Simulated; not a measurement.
# Timings for CdIn26P26: r²SCAN and HSE06

The system is a supercell of composition CdIn26P26 with a charge of −1 per cell. A run at the HSE06 level (53 atoms, 1×1×1 shifted k mesh) needed 96 s, on one NVIDIA H100 GPU and 2 threads of an AMD EPYC 7R13 (Zen 3), building on an earlier run. Every run below took under five minutes.

Cell: 53 atoms, edges of 12.533 Å, angles of 60°, 26.27 Å³ per atom. Single points with forces, run with an electronic-structure code. Settings: spin-polarised; total moment held. Each one ran with one NVIDIA H100 GPU and 2 threads of an AMD EPYC 7R13 (Zen 3).
- r²SCAN (plane waves to 500 eV with PAW (an earlier set); 2×2×2 shifted mesh): 14 s; no gap, largest force 0.175 eV/Å, net moment 1.00 μB
- HSE06 (plane waves to 420 eV with PAW (an earlier set); 1×1×1 shifted mesh; started from an earlier run; also populations, field gradients and analysis of states): 96 s; largest force 0.488 eV/Å

No cost ratio is given, since the runs differ in settings. At one k point in this cell, the results of HSE06 may be off.

Times are wall-clock times, each measured once on a host shared with other jobs, which makes it rough. Other jobs may have used the GPU too. The program was a development build of December 2026, and later builds may differ in speed. With spin, its times can include a search for a lower state. The results hold for the settings shown, and need not be converged.
